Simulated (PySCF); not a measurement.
# How long does TPSSh take for C7H5EuN2?

C7H5EuN2 has 15 atoms, and is taken here with a charge of −1 and with spin multiplicity 1. A run at the TPSSh level (182 basis functions) finished in 19 s in PySCF, on 4 threads of an Arm Neoverse V1, building on an earlier run. Every run below took under a minute.

Neighbour distances: Eu–C 2.66 to 2.88 Å, C–N 1.17 Å, C–C 1.41 to 1.42 Å, C–H 1.09 Å. Single points with forces, computed with PySCF 2.14.0. Settings: Eu lcecp-0-SVP with ECP53, C def2-SVP, H def2-SVP, N def2-SVP (182 functions); density fitting; 7 f electrons in the core, outside the multiplicity; started from an earlier run. Each one ran with 4 threads of an Arm Neoverse V1.
- BP86: 12 s; energy −408.50495 hartree, HOMO–LUMO gap 4.11 eV
- TPSSh: 19 s; energy −408.48762 hartree, HOMO–LUMO gap 4.71 eV

No ratio is drawn from the two times, because of a start from an earlier run.

The TPSSh run was launched with `OMP_NUM_THREADS=4 python run.py`.

Times are wall-clock times, each measured once on a host shared with other jobs, which makes it rough. Results belong to these settings; their convergence is not shown here.
